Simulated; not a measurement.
# The cost of calculations on C2HFN2S

C2HFN2S (SMILES Fc1cnns1) has 7 atoms, and is taken here as neutral and with spin multiplicity 1. A run at the r²SCAN-D4/def2-SVP level (93 basis functions) needed 1.2 s, on 2 threads of an Intel Xeon at 2.7 GHz. Every run below took under ten seconds.

Neighbour distances include: N–S 1.66 Å, C–S 1.72 Å, C–F 1.32 Å, N–N 1.25 Å. Single points, computed with an electronic-structure code. Hardware for each run: 2 threads of an Intel Xeon at 2.7 GHz.

| Method | Basis | Energy (hartree) | Wall time | Notes |
| --- | --- | --- | --- | --- |
| r²SCAN-D4 | def2-SVP (93 functions) | −683.77222 | 1.2 s | no search from other starts |
| HF | STO-3G (35 functions) | −674.01969 | 0.21 s |  |

No cost ratio is given, since the runs differ in settings.

The r²SCAN-D4/def2-SVP run was launched with `dft run input.yaml --threads 2 --pin off --max-ram 4350MiB --events-out events.jsonl --progress --plain --runs-dir runs`.

Times are wall-clock times, each measured once on a host shared with other jobs, which makes it rough. The times of the program are those of a development build of December 2026. Unless noted, its times include a search for a lower state from other starts. Results belong to these settings; their convergence is not shown here.
